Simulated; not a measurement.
Cd2Zn3Se5 at 3 levels of theory: results, times and hardware

The system is a crystal of composition Cd2Zn3Se5. A run at the r²SCAN level (10 atoms, 10×10×10 k mesh) finished in 23 min, on 4 threads of an Arm Neoverse N1.

Cell: 10 atoms, space group I-4m2, edges of 15.194 Å, angles of 164.2°, 164.2° and 22.4°, 25.89 Å³ per atom. Single points with forces and stress, computed with an electronic-structure code. Settings: no spin polarisation.

Method  Basis        k mesh    Gap (eV)  Pressure (GPa)  Largest force (eV/Å)  Wall time  Hardware                                                 Notes
PBE     PAW, 420 eV  6×6×6     0.77      0.0             0.005                 32 s       4 threads, Arm Neoverse N1
PBEsol  PAW, 420 eV  10×10×10  0.65      −2.8            0.022                 15 min     4 threads, Intel Xeon at 2.5 GHz (Skylake/Cascade Lake)  also bands on a path, DOS, Bader charges, populations and fields on a grid
r²SCAN  PAW, 500 eV  10×10×10  1.29      −1.8            0.024                 23 min     4 threads, Arm Neoverse N1                               also bands on a path, DOS, Bader charges, populations and fields on a grid

No ratio to PBE is drawn for r²SCAN, since the runs differ in settings.

The r²SCAN run was launched with:
    dft run input.yaml --threads 4 --pin off --max-ram 8192MiB --backend cpu --events-out ev --progress --plain --runs-dir out

Times are wall-clock times, each measured once on a shared host, where other jobs can slow it. The times of the program are those of a development build of December 2026. Gaps are read on the k mesh, which can miss the band edges. The results hold for the settings shown, and need not be converged.
